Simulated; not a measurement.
# InSiH3F2 at 4 levels of theory: results, times and hardware

InSiH3F2 (SMILES F[SiH](F)[InH2]) has 7 atoms, and is taken here as neutral and with spin multiplicity 1. A run at the CCSD(T)/def2-SVP level (87 basis functions) needed 22 s, on 1 thread of an AMD EPYC (Zen 3). Every run below took under a minute.

Neighbour distances: In–Si 2.59 Å, Si–F 1.63 Å, In–H 1.73 Å, Si–H 1.49 Å. Single points, computed with an electronic-structure code. Settings: core potential. Each run used 1 thread of an AMD EPYC (Zen 3).
- PBE0 (def2-TZVPD, 206 functions; also forces): 28 s; energy −681.00667 hartree, HOMO–LUMO gap 5.12 eV, dipole 1.96 D
- MP2 (def2-TZVPP, 196 functions; 11 frozen orbitals): 17 s; energy −679.88613 hartree, correlation energy −0.90749 hartree
- CCSD(T) (def2-SVP, 87 functions; 11 frozen orbitals): 22 s; energy −679.19467 hartree, correlation energy −0.59481 hartree

No ratio to PBE0/def2-TZVPD is drawn for MP2/def2-TZVPP or CCSD(T)/def2-SVP, since the runs differ in settings.

Another geometry was used too. Neighbour distances: In–Si 2.59 Å, Si–F 1.61 Å, In–H 1.76 Å, Si–H 1.46 Å. Single point, run with an electronic-structure code. Settings: def2-SVP (87 functions); no search from other starts; core potential. r²SCAN-D4 took 5.1 s on 1 thread of an AMD EPYC (Zen 3). Result: energy −680.89886 hartree, HOMO–LUMO gap 3.96 eV.

The CCSD(T)/def2-SVP run was launched with `dft run input.yaml --threads 1 --pin off --max-ram 2610MiB --events-out events.jsonl --progress --plain --runs-dir runs`.

Times are wall-clock times, each measured once on a host shared with other jobs, which makes it rough. The program was a development build of December 2026, and later builds may differ in speed. Unless noted, its times include a search for a lower state from other starts. Results belong to these settings; their convergence is not shown here.
